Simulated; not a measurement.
# Timings for C3NiO3: revPBE and PBE0

C3NiO3 has 7 atoms, and is taken here with a charge of −1 and with spin multiplicity 2. A run at the PBE0/def2-SVPD level (163 basis functions) finished in 4.5 s, on 2 threads of an Intel Xeon 6975P-C (Granite Rapids). Every run below took under ten seconds.

Neighbour distances: Ni–C 1.78 Å, C–O 1.14 Å. Single point, run with an electronic-structure code. Settings: def2-SVPD (163 functions); unrestricted; no search from other starts. PBE0 took 4.5 s on 2 threads of an Intel Xeon 6975P-C (Granite Rapids). Result: energy −1847.36402 hartree.

Another geometry was used too. Neighbour distances: Ni–C 1.80 Å, C–O 1.13 Å. Single point, run with an electronic-structure code. Settings: def2-SVP (115 functions); unrestricted. revPBE took 2.3 s on 4 threads of an Arm Neoverse V1. Result: energy −1847.78187 hartree.

The PBE0/def2-SVPD run was launched with `dft run input.yaml --threads 2 --pin off --max-ram 5220MiB --events-out events.jsonl --progress --plain --runs-dir runs`.

Times are wall-clock times, each measured once on a host shared with other jobs, which makes it rough. The program was a development build of December 2026, and later builds may differ in speed. Unless noted, its times include a search for a lower state from other starts. Results belong to these settings; their convergence is not shown here.
